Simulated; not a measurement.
# The cost of calculations on CH6OSeSi

CH6OSeSi (SMILES OC[SiH2][SeH]) has 10 atoms, and is taken here as neutral and with spin multiplicity 1. A run at the CCSD(T)/def2-TZVPP level (236 basis functions) took 2.5 min, on 4 threads of an Arm Neoverse V1. Every run below took under five minutes.

Neighbour distances include: Si–Se 2.28 Å, Si–C 1.89 Å, C–O 1.41 Å, Se–H 1.47 Å. Single points, computed with an electronic-structure code. Each one ran with 4 threads of an Arm Neoverse V1.

| Method | Basis | Energy (hartree) | Correlation energy (hartree) | HOMO–LUMO gap (eV) | Dipole (D) | Wall time | Notes |
| --- | --- | --- | --- | --- | --- | --- | --- |
| PBE-D4 | def2-TZVPP (236 functions) | −2807.41354 | – | 5.05 | 2.61 | 2.8 s | also forces |
| r²SCAN-D4 | def2-TZVPP (236 functions) | −2807.95791 | – | 5.66 | 2.72 | 4.2 s | also forces |
| PBE0-D4 | def2-TZVPP (236 functions) | −2807.52746 | – | 7.08 | – | 3.1 s |  |
| ωB97M-V | def2-TZVPP (236 functions) | −2807.84777 | – | 10.96 | 2.72 | 12 s | also forces |
| ωB97X-V | def2-TZVPP (236 functions) | −2807.75422 | – | 11.40 | – | 8.0 s |  |
| B2PLYP | def2-TZVPP (236 functions) | −2807.46736 | – | – | – | 5.5 s | 16 frozen orbitals |
| MP2 | def2-QZVPP (453 functions) | −2806.29647 | −1.15928 | – | – | 22 s | 16 frozen orbitals |
| CCSD(T) | def2-TZVPP (236 functions) | −2805.95971 | −0.88456 | – | – | 2.5 min | 16 frozen orbitals |

On like hardware and at like settings, r²SCAN-D4/def2-TZVPP took about 1.5 times as long as PBE-D4/def2-TZVPP, and ωB97M-V/def2-TZVPP about 4.1 times. No ratio to PBE-D4/def2-TZVPP is drawn for the other higher levels, since the runs differ in settings.

The CCSD(T)/def2-TZVPP run was launched with `dft run in.yaml --threads 4 --pin off --events-out ev --progress --plain --max-ram 10444MiB`.

Times are wall-clock times, each measured once on a shared host, where other jobs can slow it. The program was a development build of December 2026, and later builds may differ in speed. Unless noted, its times include a search for a lower state from other starts. Results belong to these settings; their convergence is not shown here.
